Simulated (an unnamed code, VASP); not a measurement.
# What PBE and HSE06 cost for W3MoS8

The system is a crystal of composition W3MoS8. A run at the HSE06 level (12 atoms, 4×2×4 k mesh) needed 81 s in the unnamed code, on one NVIDIA H100 GPU and 2 threads of an AMD EPYC 7R13 (Zen 3).

Cell: 12 atoms, space group Pmm2, edges of 3.171, 12.476 and 5.493 Å, angles of 90°, 18.11 Å³ per atom. Single points with forces, stress and bands on a path, run with the unnamed code. Settings: no spin polarisation. Each run used one NVIDIA H100 GPU and 2 threads of an AMD EPYC 7R13 (Zen 3).
- PBE (plane waves to 420 eV with PAW; 8×2×6 mesh): 21 s; gap 1.01 eV, pressure 3.1 GPa, largest force 0.195 eV/Å
- r²SCAN (plane waves to 500 eV with PAW; 8×2×6 mesh): 10 s; gap 1.11 eV, pressure 1.2 GPa, largest force 0.055 eV/Å
- HSE06 (plane waves to 420 eV with PAW; 4×2×4 mesh; also fields on a grid): 81 s; gap 1.59 eV, pressure −1.6 GPa, largest force 0.393 eV/Å
- PBE0 (plane waves to 420 eV with PAW; 4×2×4 mesh): 84 s; gap 2.26 eV, pressure −1.6 GPa, largest force 0.383 eV/Å

No ratio to PBE is drawn for r²SCAN, HSE06 or PBE0, since the runs differ in settings.

Starting cell: 12 atoms, space group Pmm2, edges of 3.153, 12.130 and 5.462 Å, angles of 90°, 17.41 Å³ per atom. Relaxation of cell and atoms, run with VASP 6.6.1. Settings: plane waves to 550 eV with PAW (Mo_sv, S, W_sv); an 8×2×4 k mesh; no spin polarisation; r²SCAN+rVV10 with 1 MPI rank on an Intel Xeon. Result: relaxed volume 18.12 Å³/atom, gap 1.09 eV.

r²SCAN+rVV10 includes a first relaxation with PBE.

Each step of the r²SCAN+rVV10 run was launched with `mpirun -np 1 vasp_std > vasp.out`.

Times are wall-clock times, each measured once on a host shared with other jobs, which makes it rough. Other jobs may have used the GPU too. The times of the unnamed code are those of a development build of December 2026. Gaps are read on the k mesh, which can miss the band edges. Results belong to these settings; their convergence is not shown here.
